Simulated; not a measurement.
# Timings for CHAl: PBE, CCSD(T) and more

CHAl has 3 atoms, and is taken here as neutral and with spin multiplicity 3, which need not be its ground state. A run at the CCSD(T)/def2-QZVPP level (157 basis functions) needed 27 s, on 4 threads of an Arm Neoverse V1. Every run below took under a minute.

Neighbour distances: Al–C 1.85 Å, C–H 1.10 Å. Single points, computed with an electronic-structure code.

| Method | Basis | Energy (hartree) | Correlation energy (hartree) | Wall time | Hardware | Notes |
| --- | --- | --- | --- | --- | --- | --- |
| PBE | cc-pVDZ (37 functions) | −280.78786 | – | 2.0 s | 1 thread, Arm Neoverse V1 | unrestricted |
| r²SCAN | cc-pVDZ (37 functions) | −280.92803 | – | 2.5 s | 1 thread, Arm Neoverse V1 | unrestricted |
| HF | cc-pVDZ (37 functions) | −280.26165 | – | 0.79 s | 1 thread, Arm Neoverse V1 | unrestricted |
| B3LYP | cc-pVDZ (37 functions) | −281.00268 | – | 1.1 s | 1 thread, Arm Neoverse V1 | unrestricted |
| PBE0 | cc-pVDZ (37 functions) | −280.81670 | – | 1.4 s | 1 thread, Arm Neoverse V1 | unrestricted |
| ωB97M-V | cc-pVDZ (37 functions) | −280.94754 | – | 6.0 s | 1 thread, Arm Neoverse V1 | unrestricted |
| B2PLYP | cc-pVDZ (37 functions) | −280.81715 | – | 1.7 s | 1 thread, Arm Neoverse V1 | 6 frozen orbitals; unrestricted |
| RPA@PBE | cc-pVDZ (37 functions) | −280.51609 | −0.28065 | 2.9 s | 1 thread, Arm Neoverse V1 | 6 frozen orbitals; unrestricted |
| CCSD(T) | cc-pVDZ (37 functions) | −280.42584 | −0.16419 | 2.4 s | 1 thread, Arm Neoverse V1 | 6 frozen orbitals; unrestricted |
| CCSD(T) | def2-QZVPP (157 functions) | −280.49196 | −0.20494 | 27 s | 4 threads, Arm Neoverse V1 | 6 frozen orbitals; unrestricted |
| CCSDT(Q) | cc-pVDZ (37 functions) | −280.42760 | −0.16595 | 12 s | 1 thread, Arm Neoverse V1 | 6 frozen orbitals; unrestricted |
| CCSDTQ | 6-31G (24 functions) | −280.32389 | −0.10300 | 30 s | 1 thread, Arm Neoverse V1 | 6 frozen orbitals; unrestricted |
| full CI | 6-31G (24 functions) | −280.32388 | – | 27 s | 1 thread, Arm Neoverse V1 | 6 frozen orbitals; restricted open-shell |

No ratio to PBE/cc-pVDZ is drawn for the higher levels, because of different hardware or settings or searches for a lower state. ⟨S²⟩ of the unrestricted determinant reaches 2.25, against 2.00 for a pure spin state. CCSDT(Q)/cc-pVDZ lies 1.76 millihartree below CCSD(T)/cc-pVDZ. The T1 diagnostic reaches 0.057, so coupled cluster is less dependable here than usual.

The CCSD(T)/def2-QZVPP run was launched with `dft run in.yaml --threads 4 --pin off --events-out ev --progress --plain --max-ram 9574MiB`.

Times are wall-clock times, each measured once on a host shared with other jobs, which makes it rough. The program was a development build of December 2026, and later builds may differ in speed. Unless noted, its times include a search for a lower state from other starts. The results hold for the settings shown, and need not be converged.
